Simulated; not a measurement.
# How long does CCSD(T) take for C4H12AlNO?

C4H12AlNO (SMILES CC[NH][Al]([CH3])[O]C) has 19 atoms, and is taken here as neutral and with spin multiplicity 1. A run at the CCSD(T)/def2-SVP level (162 basis functions) took 57 s, on 4 threads of an Arm Neoverse V1. Every run below took under a minute.

Neighbour distances include: Al–O 1.70 Å, Al–N 1.78 Å, Al–C 1.95 Å, C–O 1.39 Å. Single points, computed with an electronic-structure code. Each run used 4 threads of an Arm Neoverse V1.

| Method | Basis | Energy (hartree) | Correlation energy (hartree) | Wall time | Notes |
| --- | --- | --- | --- | --- | --- |
| MP2 | def2-TZVPP (396 functions) | −531.13260 | −1.23285 | 12 s | 11 frozen orbitals |
| CCSD(T) | def2-SVP (162 functions) | −530.58343 | −1.09943 | 57 s | 11 frozen orbitals |

No ratio is drawn from the two times, since the runs differ in settings.

Another geometry was used too. Neighbour distances include: Al–O 1.65 Å, Al–N 1.79 Å, Al–C 1.99 Å, C–O 1.39 Å. Single point, run with an electronic-structure code. Settings: def2-SVP (162 functions); no search from other starts. r²SCAN-D4 took 2.5 s on 4 threads of an Arm Neoverse V1. Result: energy −531.64418 hartree.

The CCSD(T)/def2-SVP run was launched with `dft run input.yaml --threads 4 --pin off --max-ram 7830MiB --events-out events.jsonl --progress --plain --runs-dir runs`.

Each time is the wall time of a single run on a host shared with other jobs, which makes it rough. The program was a development build of December 2026, and later builds may differ in speed. Unless noted, its times include a search for a lower state from other starts. The results hold for the settings shown, and need not be converged.
